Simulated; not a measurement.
# What PBE and CCSD(T) cost for SnSiNH6OF

SnSiNH6OF (SMILES N[SiH](F)[O][SnH3]) has 11 atoms, and is taken here as neutral and with spin multiplicity 1. A run at the CCSD(T)/def2-TZVPP level (269 basis functions) took 9.5 s, on one NVIDIA H100 GPU and 2 threads of an AMD EPYC 7R13 (Zen 3).

Neighbour distances include: Sn–O 1.98 Å, Si–F 1.60 Å, Si–O 1.61 Å, Si–N 1.71 Å. Single points, run with an electronic-structure code. Settings: core potential.

| Method | Basis | Energy (hartree) | Correlation energy (hartree) | HOMO–LUMO gap (eV) | Dipole (D) | Wall time | Hardware | Notes |
| --- | --- | --- | --- | --- | --- | --- | --- | --- |
| PBE-D4 | def2-TZVPP (269 functions) | −737.09022 | – | 5.04 | 2.68 | 3.9 s | 2 threads, AMD EPYC 7R13 (Zen 3) | also forces |
| r²SCAN-D4 | def2-TZVPP (269 functions) | −737.44082 | – | 5.74 | 2.74 | 7.5 s | 2 threads, AMD EPYC 7R13 (Zen 3) | also forces |
| B3LYP-D4 | def2-TZVPP (269 functions) | −737.60465 | – | 6.79 | 2.75 | 8.5 s | 2 threads, AMD EPYC 7R13 (Zen 3) | also forces |
| PBE0-D4 | def2-TZVPP (269 functions) | −737.13616 | – | 7.29 | – | 6.0 s | 2 threads, AMD EPYC 7R13 (Zen 3) |  |
| ωB97M-V | def2-TZVPP (269 functions) | −737.34984 | – | 11.14 | 2.79 | 18 s | 2 threads, AMD EPYC 7R13 (Zen 3) | also forces |
| B2PLYP | def2-TZVPP (269 functions) | −737.01861 | – | – | – | 10 s | 2 threads, AMD EPYC 7R13 (Zen 3) | 12 frozen orbitals |
| MP2 | def2-QZVPP (503 functions) | −736.26940 | −1.43358 | – | – | 6.5 s | 1 × NVIDIA H100 + 2 threads, AMD EPYC 7R13 (Zen 3) | 12 frozen orbitals |
| CCSD(T) | def2-TZVPP (269 functions) | −736.02594 | −1.21387 | – | – | 9.5 s | 1 × NVIDIA H100 + 2 threads, AMD EPYC 7R13 (Zen 3) | 12 frozen orbitals |

At the same numerical settings on the same kind of machine, r²SCAN-D4/def2-TZVPP took about 2.0 times as long as PBE-D4/def2-TZVPP, and ωB97M-V/def2-TZVPP about 4.7 times. No ratio to PBE-D4/def2-TZVPP is drawn for some of the others, since the runs differ in hardware or settings.

Neighbour distances at the start include: Sn–O 2.04 Å, Si–F 1.64 Å, Si–O 1.65 Å, Si–N 1.74 Å. Geometry optimisation, computed with an electronic-structure code. Settings: def2-TZVP (216 functions); core potential. PBE0-D4 took 23 s on one NVIDIA H100 GPU and 2 threads of an AMD EPYC 7R13 (Zen 3). Result: energy −737.13359 hartree, dipole 2.78 D.

The CCSD(T)/def2-TZVPP run was launched with `dft run in.yaml --threads 2 --pin off --events-out ev --progress --plain --max-ram 22528MiB --backend cuda --devices 0, --max-vram 18GiB`.

Times are wall-clock times, each measured once on a host shared with other jobs, which makes it rough. Other jobs may have used the GPU too. The program was a development build of December 2026, and later builds may differ in speed. Unless noted, its times include a search for a lower state from other starts. Results belong to these settings; their convergence is not shown here.
